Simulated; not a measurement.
# The cost of calculations on CH4BF

CH4BF has 7 atoms, and is taken here as neutral and with spin multiplicity 1. A geometry optimisation at the PBE0-D4/def2-SVP level (62 basis functions) finished in 38 s, on 1 thread of an Arm Neoverse V1. Every run below took under a minute.

Neighbour distances at the start: B–C 1.54 Å, F–H 0.93 Å, C–H 1.10 to 1.11 Å. No bond of normal length joins CH3B and HF, which come within 2.38 Å. Geometry optimisation, computed with an electronic-structure code. Settings: def2-SVP (62 functions). PBE0-D4 took 38 s on 1 thread of an Arm Neoverse V1. Result: energy −164.77492 hartree, dipole 6.04 D.

Neighbour distances at the start: B–C 1.54 Å, F–H 0.93 Å, C–H 1.11 Å. No bond of normal length joins CH3B and HF, which come within 2.38 Å. Geometry optimisation, run with an electronic-structure code. Settings: def2-SVP (62 functions). PBE-D4 took 33 s on 1 thread of an Arm Neoverse V1. Result: energy −164.93405 hartree, dipole 1.21 D.

The PBE0-D4 run was launched with `dft run input.yaml --threads 1 --pin off --max-ram 2048MiB --backend cpu --events-out ev --progress --plain --runs-dir out`.

Each time is the wall time of a single run on a host shared with other jobs, which makes it rough. The times of the program are those of a development build of December 2026. Unless noted, its times include a search for a lower state from other starts. Results belong to these settings; their convergence is not shown here.
